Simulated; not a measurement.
What PBE and PBE0 cost for Sb3As

Sb3As has 4 atoms, and is taken here as neutral and with spin multiplicity 3, which need not be its ground state. A run at the PBE0-D4/def2-TZVP level (198 basis functions) needed 14 s, on 4 threads of an Arm Neoverse V2. Every run below took under a minute.

Neighbour distances: Sb–Sb 2.85 Å, Sb–As 2.68 Å. Single points, computed with an electronic-structure code. Settings: def2-TZVP (198 functions); unrestricted; no search from other starts; core potential. Each one ran with 4 threads of an Arm Neoverse V2.

Method     Energy (hartree)  Wall time  Notes
PBE-D4     −2956.36196       11 s       started from an earlier run
r²SCAN-D4  −2956.96324       26 s       started from an earlier run
PBE0-D4    −2956.44637       14 s

No ratio to PBE-D4 is drawn for r²SCAN-D4 or PBE0-D4, because of different settings or a start from an earlier run.

The PBE0-D4 run was launched with:
    dft run in.yaml --threads 4 --pin off --events-out ev --progress --plain --max-ram 3916MiB

Times are wall-clock times, each measured once on a host shared with other jobs, which makes it rough. The times of the program are those of a development build of December 2026. The results hold for the settings shown, and need not be converged.
